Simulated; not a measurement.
What PBE and HSE06 cost for ZnIn31O47

The system is a supercell of composition ZnIn31O47. A run at the HSE06 level (79 atoms, 1×1×1 k mesh) needed 45 s, on one NVIDIA H100 GPU and 4 threads of an AMD EPYC 7R13 (Zen 3), building on an earlier run. Every run below took under a minute.

Cell: 79 atoms, edges of 10.289 Å, angles of 90°, 13.79 Å³ per atom. Single points with forces, computed with an electronic-structure code. Settings: spin-polarised; total moment held. Each run used one NVIDIA H100 GPU and 4 threads of an AMD EPYC 7R13 (Zen 3).

Method  Basis                         k mesh         Gap (eV)  Largest force (eV/Å)  Net moment (μB)  Wall time  Notes
PBE     PAW (an earlier set), 420 eV  2×2×2 shifted  0.02      0.128                 1.00             23 s       started from an earlier run; also populations, field gradients and analysis of states
r²SCAN  PAW (an earlier set), 500 eV  1×1×1          0.05      0.156                 1.00             4.0 s
HSE06   PAW (an earlier set), 420 eV  1×1×1          0.26      0.257                 1.00             45 s       started from an earlier run; also populations, field gradients and analysis of states

No ratio to PBE is drawn for r²SCAN or HSE06, since the runs differ in settings. At one k point in this cell, the results of HSE06 may be off.

Times are wall-clock times, each measured once on a host shared with other jobs, which makes it rough. Other jobs may have used the GPU too. The program was a development build of December 2026, and later builds may differ in speed. With spin, its times can include a search for a lower state. Gaps lie between the cell's highest filled and lowest empty level on the k mesh. The results hold for the settings shown, and need not be converged.
